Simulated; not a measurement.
# The cost of calculations on C4H11BCl3N

C4H11BCl3N has 20 atoms, and is taken here with a charge of −1 and with spin multiplicity 2. A run at the PBE0-D4/def2-TZVP level (363 basis functions) took 5.5 s, on one NVIDIA H100 GPU and 2 threads of an AMD EPYC 7R13 (Zen 3).

Neighbour distances include: B–Cl 1.84 to 1.86 Å, C–N 1.53 Å, B–N 1.65 Å, C–C 1.53 to 1.54 Å. Single points, computed with an electronic-structure code. Settings: def2-TZVP (363 functions); unrestricted; no search from other starts. Each one ran with one NVIDIA H100 GPU and 2 threads of an AMD EPYC 7R13 (Zen 3).
- PBE-D4 (started from an earlier run): 3.5 s; energy −1618.63073 hartree
- revPBE-D4 (started from an earlier run): 4.0 s; energy −1619.23565 hartree
- PBE0-D4: 5.5 s; energy −1618.77229 hartree

No ratio to PBE-D4 is drawn for PBE0-D4, since the runs differ in settings. The highest filled level lies above zero in at least one run, where the extra charge is then held only by the finite basis.

The PBE0-D4 run was launched with `dft run in.yaml --threads 2 --pin off --events-out ev --progress --plain --max-ram 22528MiB --backend cuda --devices 0, --max-vram 18GiB`.

Times are wall-clock times, each measured once on a host shared with other jobs, which makes it rough. Other jobs may have used the GPU too. The program was a development build of December 2026, and later builds may differ in speed. The results hold for the settings shown, and need not be converged.
